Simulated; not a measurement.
# The cost of calculations on AlN2H

AlN2H has 4 atoms, and is taken here as neutral and with spin multiplicity 3, which need not be its ground state. A run at the CCSD(T)/def2-QZVPP level (214 basis functions) finished in 54 s, on 4 threads of an Arm Neoverse V2. Every run below took under five minutes.

Neighbour distances: Al–N 1.88 Å, N–N 1.30 Å, N–H 1.03 Å. Single points, run with an electronic-structure code.

| Method | Basis | Energy (hartree) | Correlation energy (hartree) | Wall time | Hardware | Notes |
| --- | --- | --- | --- | --- | --- | --- |
| LDA | cc-pVDZ (51 functions) | −350.49096 | – | 3.6 s | 1 thread, Intel Xeon at 2.5 GHz | unrestricted |
| PBE | cc-pVDZ (51 functions) | −352.18109 | – | 8.0 s | 1 thread, Intel Xeon at 2.5 GHz | unrestricted |
| r²SCAN | cc-pVDZ (51 functions) | −352.35463 | – | 21 s | 1 thread, Intel Xeon at 2.5 GHz | unrestricted |
| HF | cc-pVDZ (51 functions) | −351.34910 | – | 6.5 s | 1 thread, Intel Xeon at 2.5 GHz | unrestricted |
| B3LYP | cc-pVDZ (51 functions) | −352.46099 | – | 5.5 s | 1 thread, Intel Xeon at 2.5 GHz | unrestricted |
| PBE0 | cc-pVDZ (51 functions) | −352.20243 | – | 6.0 s | 1 thread, Intel Xeon at 2.5 GHz | unrestricted |
| ωB97M-V | cc-pVDZ (51 functions) | −352.39346 | – | 13 s | 1 thread, Intel Xeon at 2.5 GHz | unrestricted |
| B2PLYP | cc-pVDZ (51 functions) | −352.21695 | – | 10 s | 1 thread, Intel Xeon at 2.5 GHz | 7 frozen orbitals; unrestricted |
| MP2 | cc-pVDZ (51 functions) | −351.66398 | −0.31488 | 11 s | 1 thread, Intel Xeon at 2.5 GHz | 7 frozen orbitals; unrestricted; also forces |
| RPA@PBE | cc-pVDZ (51 functions) | −351.86575 | −0.56044 | 13 s | 1 thread, Intel Xeon at 2.5 GHz | 7 frozen orbitals; unrestricted |
| FIC-NEVPT4(SD)(8,6) | STO-3G (20 functions) | −347.13268 | – | 4.7 s | 1 thread, Intel Xeon at 2.5 GHz | frozen core; restricted open-shell |
| CCSD(T) | cc-pVDZ (51 functions) | −351.71072 | −0.36162 | 30 s | 1 thread, Intel Xeon at 2.5 GHz | 7 frozen orbitals; unrestricted |
| CCSD(T) | def2-TZVPP (118 functions) | −351.83382 | −0.44329 | 28 s | 1 × NVIDIA H100 + 2 threads, AMD EPYC 7R13 (Zen 3) | 7 frozen orbitals; unrestricted |
| CCSD(T) | def2-QZVPP (214 functions) | −351.87292 | −0.47089 | 54 s | 4 threads, Arm Neoverse V2 | 7 frozen orbitals; unrestricted |
| CCSDT(Q) | cc-pVDZ (51 functions) | −351.71305 | −0.36395 | 3.2 min | 1 thread, Intel Xeon at 2.5 GHz | 7 frozen orbitals; unrestricted |

No ratio to PBE/cc-pVDZ is drawn for the higher levels, because of different hardware or settings or searches for a lower state. CCSDT(Q)/cc-pVDZ lies 2.33 millihartree below CCSD(T)/cc-pVDZ. A busy host probably lengthened the runs of LDA/cc-pVDZ, HF/cc-pVDZ and CCSD(T)/cc-pVDZ.

The CCSD(T)/def2-QZVPP run was launched with `dft run in.yaml --threads 4 --pin off --events-out ev --progress --plain --max-ram 9574MiB`.

Times are wall-clock times, each measured once on a shared host, where other jobs can slow it. Other jobs may have used the GPU too. The times of the program are those of a development build of December 2026. Unless noted, its times include a search for a lower state from other starts. Results belong to these settings; their convergence is not shown here.
